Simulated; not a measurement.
# Timings for GaH3OClF: PBE and PBE0

GaH3OClF has 7 atoms, and is taken here as neutral and with spin multiplicity 1. A geometry optimisation at the PBE0-D4/def2-SVP level (93 basis functions) needed 53 s, on 2 threads of an Arm Neoverse V1. Every run below took under a minute.

Neighbour distances at the start include: Ga–Cl 2.15 Å, Ga–O 1.79 Å, Ga–H 1.54 Å, F–H 0.93 Å. No bond of normal length joins GaH2OCl and HF, which come within 2.20 Å. Geometry optimisation, run with an electronic-structure code. Settings: def2-SVP (93 functions). PBE0-D4 took 53 s on 2 threads of an Arm Neoverse V1. Result: energy −2560.94184 hartree, dipole 3.21 D.

Neighbour distances at the start include: Ga–Cl 2.15 Å, Ga–O 1.79 Å, Ga–H 1.57 Å, F–H 0.93 Å. No bond of normal length joins GaH2OCl and HF, which come within 1.86 Å. Geometry optimisation, computed with an electronic-structure code. Settings: def2-SVP (93 functions). PBE took 45 s on 2 threads of an Arm Neoverse V1. Result: energy −2560.82440 hartree, dipole 1.96 D.

The PBE0-D4 run was launched with `dft run input.yaml --threads 2 --pin off --max-ram 3072MiB --backend cpu --events-out ev --progress --plain --runs-dir out`.

Times are wall-clock times, each measured once on a host shared with other jobs, which makes it rough. The program was a development build of December 2026, and later builds may differ in speed. Unless noted, its times include a search for a lower state from other starts. Results belong to these settings; their convergence is not shown here.
